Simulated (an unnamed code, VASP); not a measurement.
WSe2: results and run times by method

The system is a slab of composition WSe2. A run at the HSE06 level (3 atoms, 6×6×1 k mesh) finished in 45 s in the unnamed code, on one NVIDIA H100 GPU and 2 threads of an AMD EPYC 7R13 (Zen 3).

Cell: 3 atoms, edges of 3.314, 3.314 and 31.238 Å, angles of 90°, 90° and 120°. Single points with forces, stress and bands on a path, computed with the unnamed code. Settings: no spin polarisation.

Method  Basis        k mesh   Gap (eV)  Largest force (eV/Å)  Wall time  Hardware                                            Notes
PBE     PAW, 420 eV  12×12×1  1.53      0.340                 5.9 s      2 threads, AMD EPYC 7R13 (Zen 3)
r²SCAN  PAW, 500 eV  12×12×1  1.64      0.000                 14 s       2 threads, AMD EPYC 7R13 (Zen 3)
HF      PAW, 420 eV  6×6×1    5.89      0.253                 80 s       1 × NVIDIA H100 + 2 threads, AMD EPYC 7R13 (Zen 3)
HSE06   PAW, 420 eV  6×6×1    1.99      0.180                 45 s       1 × NVIDIA H100 + 2 threads, AMD EPYC 7R13 (Zen 3)
PBE0    PAW, 420 eV  6×6×1    2.64      0.166                 47 s       1 × NVIDIA H100 + 2 threads, AMD EPYC 7R13 (Zen 3)  also fields on a grid

No ratio to PBE is drawn for r²SCAN, HSE06 or PBE0, since the runs differ in hardware or settings.

The cell is the same as above. Single points with forces and stress, run with VASP 6.6.1. Settings: no spin polarisation.

Method  Basis                   k mesh  Gap (eV)  Largest force (eV/Å)  Hardware
PBE     PAW (Se, W_sv), 400 eV  9×9×1   1.53      0.388                 1 MPI rank, Intel Xeon
r²SCAN  PAW (Se, W_sv), 520 eV  6×6×1   1.64      0.049                 1 MPI rank, Intel Xeon 6975P-C (Granite Rapids)
PBE0    PAW (Se, W_sv), 400 eV  6×6×1   2.66      0.196                 1 MPI rank, Intel Xeon

The starting cell is the same as above. Relaxation of the atoms and part of the cell, run with the unnamed code. Further output: fields on a grid. Settings: plane waves to 420 eV with PAW; a 6×6×1 k mesh; no spin polarisation. HSE06 took 3.2 min on one NVIDIA H100 GPU and 2 threads of an AMD EPYC 7R13 (Zen 3). Result: gap 2.09 eV.

Another structure of this composition, at the start: 3 atoms, edges of 3.320, 3.320 and 26.713 Å, angles of 90°, 90° and 120°. Relaxations of the atoms and part of the cell, computed with the unnamed code. Settings: a 12×12×1 k mesh; no spin polarisation. Each one ran with 2 threads of an Intel Xeon at 2.3 GHz.

Method      Basis                         Gap (eV)  Wall time
PBE-D3(BJ)  PAW (an earlier set), 420 eV  1.65      67 s
r²SCAN      PAW (an earlier set), 500 eV  1.65      2.4 min

No cost ratio is given, since the runs differ in settings.

The r²SCAN (unnamed code, relaxation) run was launched with:
    dft run input.yaml --threads 2 --pin off --max-ram 4096MiB --backend cpu --events-out ev --progress --plain --runs-dir out

Each time is the wall time of a single run on a host shared with other jobs, which makes it rough. Other jobs may have used the GPU too. The unnamed code was a development build of December 2026, and later builds may differ in speed. Gaps lie between the cell's highest filled and lowest empty level on the k mesh. Results belong to these settings; their convergence is not shown here.
